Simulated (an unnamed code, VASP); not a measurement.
# PbSnSe2: results and run times by method

The system is a crystal of composition PbSnSe2. A run at the HSE06 level (4 atoms, 4×4×4 k mesh) took 11 min in the unnamed code, on 2 threads of an Arm Neoverse V1.

Cell: 4 atoms, space group R-3m, edges of 7.472 Å, angles of 33.6°, 28.39 Å³ per atom. Single points with forces and stress, run with the unnamed code. Settings: no spin polarisation.

| Method | Basis | k mesh | Gap (eV) | Pressure (GPa) | Largest force (eV/Å) | Wall time | Hardware | Notes |
| --- | --- | --- | --- | --- | --- | --- | --- | --- |
| PBE | PAW, 420 eV | 6×6×6 | 0.08 | 0.8 | 0.014 | 8.0 s | 1 thread, Arm Neoverse V1 |  |
| r²SCAN | PAW, 500 eV | 4×4×4 | 0.09 | −0.2 | 0.016 | 21 s | 2 threads, Arm Neoverse V1 | also bands on a path |
| HSE06 | PAW, 420 eV | 4×4×4 | 0.20 | −0.2 | 0.000 | 11 min | 2 threads, Arm Neoverse V1 | also bands on a path and fields on a grid |
| PBE0 | PAW, 420 eV | 4×4×4 | 0.73 | −0.1 | 0.010 | 88 s | 2 threads, Arm Neoverse V1 |  |

No ratio to PBE is drawn for r²SCAN, HSE06 or PBE0, since the runs differ in hardware and settings.

Starting cell: 4 atoms, space group R-3m, edges of 4.314, 4.314 and 7.472 Å, angles of 73.2°, 73.2° and 60°, 28.38 Å³ per atom. Relaxations of cell and atoms, computed with VASP 6.6.1. Settings: no spin polarisation.

| Method | Basis | k mesh | Relaxed volume (Å³/atom) | Gap (eV) | Notes |
| --- | --- | --- | --- | --- | --- |
| PBEsol | PAW (Pb_d, Se, Sn_d), 500 eV | 9×9×10 | 27.37 | 0.24 | symmetry off |
| r²SCAN+rVV10 | PAW (Pb_d, Se, Sn_d), 600 eV | 9×9×9 | 27.99 | 0.03 |  |

The HSE06 run was launched with `dft run input.yaml --threads 2 --pin off --max-ram 5632MiB --backend cpu --events-out ev --progress --plain --runs-dir out`.

Each time is the wall time of a single run on a host shared with other jobs, which makes it rough. The times of the unnamed code are those of a development build of December 2026. Gaps are read on the k mesh, which can miss the band edges. The results hold for the settings shown, and need not be converged.
